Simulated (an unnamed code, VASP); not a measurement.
Timings for NbC: PBE and r²SCAN

The system is a crystal of composition NbC. A relaxation of cell and atoms at the r²SCAN level (2 atoms, 6×6×8 k mesh) needed 3.2 min in VASP, with 1 MPI rank on an AMD EPYC 7R43 (Zen 3).

Starting cell: 2 atoms, space group P-6m2, edges of 2.928, 2.928 and 2.852 Å, angles of 90°, 90° and 120°, 10.59 Å³ per atom. Relaxation of cell and atoms, computed with VASP 6.6.1. Settings: plane waves to 600 eV with PAW (C, Nb_sv); a 6×6×8 k mesh; no spin polarisation. r²SCAN took 3.2 min with 1 MPI rank on an AMD EPYC 7R43 (Zen 3). Result: relaxed volume 11.58 Å³/atom, no gap.

The time of r²SCAN includes a first step with PBE, which took 7.3 s.

Starting cell: 2 atoms, space group P-6m2, edges of 2.622, 2.622 and 3.932 Å, angles of 90°, 90° and 120°, 11.71 Å³ per atom. Relaxation of cell and atoms, computed with the unnamed code. Settings: plane waves to 420 eV with PAW; a 6×6×4 k mesh; no spin polarisation; PBE. Result: relaxed volume 11.62 Å³/atom, no gap.

Each step of the r²SCAN run was launched with:
    mpirun -np 1 vasp_std > vasp.out

Each time is the wall time of a single run on a host shared with other jobs, which makes it rough. The unnamed code was a development build of December 2026. The 6×6×4 mesh is coarse, and a denser one would cost more. The results hold for the settings shown, and need not be converged.
